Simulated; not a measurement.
# C6H8F2 at 2 levels of theory: results, times and hardware

C6H8F2 (SMILES C=C(C=CF)CCF) has 16 atoms, and is taken here as neutral and with spin multiplicity 1. A run at the r²SCAN-D4/def2-SVP level (152 basis functions) finished in 2.2 s, on 4 threads of an Arm Neoverse V1. Every run below took under ten seconds.

Neighbour distances: C–F 1.35 to 1.38 Å, C–C 1.33 to 1.53 Å, C–H 1.08 to 1.09 Å. Single points, run with an electronic-structure code. Each one ran with 4 threads of an Arm Neoverse V1.

| Method | Basis | Energy (hartree) | Wall time | Notes |
| --- | --- | --- | --- | --- |
| r²SCAN-D4 | def2-SVP (152 functions) | −432.53295 | 2.2 s | no search from other starts |
| HF | STO-3G (48 functions) | −425.08313 | 0.24 s |  |

No cost ratio is given, since the runs differ in settings.

The r²SCAN-D4/def2-SVP run was launched with `dft run input.yaml --threads 4 --pin off --max-ram 7830MiB --events-out events.jsonl --progress --plain --runs-dir runs`.

Times are wall-clock times, each measured once on a shared host, where other jobs can slow it. The times of the program are those of a development build of December 2026. Unless noted, its times include a search for a lower state from other starts. Results belong to these settings; their convergence is not shown here.
